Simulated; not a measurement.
# What HF and r²SCAN cost for SnSiHClF2

SnSiHClF2 (SMILES F[Si](F)=[SnH][Cl]) has 6 atoms, and is taken here as neutral and with spin multiplicity 1. A run at the r²SCAN-D4/def2-SVP level (95 basis functions) took 1.6 s, on 1 thread of an Intel Xeon 6975P-C (Granite Rapids).

Neighbour distances: Sn–Cl 2.37 Å, Sn–Si 2.81 Å, Si–F 1.61 to 1.62 Å, Sn–H 2.00 Å. Single points, computed with an electronic-structure code. Each one ran with 1 thread of an Intel Xeon 6975P-C (Granite Rapids).
- r²SCAN-D4 (def2-SVP, 95 functions; no search from other starts; core potential): 1.6 s; energy −1163.91779 hartree, HOMO–LUMO gap 1.53 eV
- HF (STO-3G, 56 functions): 0.86 s; energy −6900.14203 hartree

No ratio is drawn from the two times, since the runs differ in settings.

The r²SCAN-D4/def2-SVP run was launched with `dft run input.yaml --threads 1 --pin off --max-ram 2610MiB --events-out events.jsonl --progress --plain --runs-dir runs`.

Each time is the wall time of a single run on a host shared with other jobs, which makes it rough. The times of the program are those of a development build of December 2026. Unless noted, its times include a search for a lower state from other starts. Results belong to these settings; their convergence is not shown here.
